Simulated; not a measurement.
# SrTiO3: results and run times by method

The system is a periodic cell of composition SrTiO3. A run at the PBE0 level (40 atoms, 1×1×1 shifted k mesh) finished in 81 s, on 7 threads of an Arm Neoverse V2.

Cell: 40 atoms, space group P1, edges of 7.783, 7.783 and 7.946 Å, angles of 90°, 12.03 Å³ per atom. Single points with forces, populations and analysis of states, computed with an electronic-structure code. Settings: plane waves to 420 eV with PAW; a 1×1×1 shifted k mesh; no spin polarisation; symmetry off. Each one ran with 7 threads of an Arm Neoverse V2.

| Method | Gap (eV) | Largest force (eV/Å) | Wall time | Notes |
| --- | --- | --- | --- | --- |
| PBEsol | 1.88 | 6.518 | 8.7 s | also stress |
| PBE0 | 4.13 | 6.655 | 81 s |  |

No ratio is drawn from the two times, since the runs differ in settings. The gap is 2.25 eV wider with PBE0 than with PBEsol. The forces show that the atoms are well away from equilibrium.

Times are wall-clock times, each measured once on a host shared with other jobs, which makes it rough. The times of the program are those of a development build of December 2026. Gaps are read on the k mesh, which can miss the band edges. The 1×1×1 mesh is coarse, and a denser one would cost more. Results belong to these settings; their convergence is not shown here.
